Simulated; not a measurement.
# Timings for AlGeHTeO: r²SCAN, CCSD(T) and more

AlGeHTeO (SMILES [O]1[AlH-]2[Te+]=[Ge]12) has 5 atoms, and is taken here as neutral and with spin multiplicity 1. A run at the CCSD(T)/def2-SVP level (95 basis functions) took 32 s, on 1 thread of an AMD EPYC (Zen 3). Every run below took under a minute.

Neighbour distances include: Ge–Te 2.69 Å, Al–Te 2.52 Å, Al–Ge 2.80 Å, Ge–O 1.80 Å. Single points, computed with an electronic-structure code. Settings: core potential. Each run used 1 thread of an AMD EPYC (Zen 3).

| Method | Basis | Energy (hartree) | Correlation energy (hartree) | HOMO–LUMO gap (eV) | Dipole (D) | Wall time | Notes |
| --- | --- | --- | --- | --- | --- | --- | --- |
| PBE0 | def2-TZVPD (205 functions) | −2663.01657 | – | 4.24 | 0.47 | 35 s | also forces |
| MP2 | def2-TZVPP (185 functions) | −2660.90379 | −0.99412 | – | – | 23 s | 19 frozen orbitals |
| CCSD(T) | def2-SVP (95 functions) | −2660.04696 | −0.59737 | – | – | 32 s | 19 frozen orbitals |

No ratio to PBE0/def2-TZVPD is drawn for MP2/def2-TZVPP or CCSD(T)/def2-SVP, since the runs differ in settings.

Another geometry was used too. Neighbour distances include: Ge–Te 2.64 Å, Al–Te 2.56 Å, Al–Ge 2.82 Å, Ge–O 1.83 Å. Single point, run with an electronic-structure code. Settings: def2-SVP (95 functions); no search from other starts; core potential. r²SCAN-D4 took 7.5 s on 1 thread of an AMD EPYC (Zen 3). Result: energy −2663.04407 hartree, HOMO–LUMO gap 2.85 eV.

The CCSD(T)/def2-SVP run was launched with `dft run input.yaml --threads 1 --pin off --max-ram 2610MiB --events-out events.jsonl --progress --plain --runs-dir runs`.

Each time is the wall time of a single run on a host shared with other jobs, which makes it rough. The program was a development build of December 2026, and later builds may differ in speed. Unless noted, its times include a search for a lower state from other starts. The results hold for the settings shown, and need not be converged.
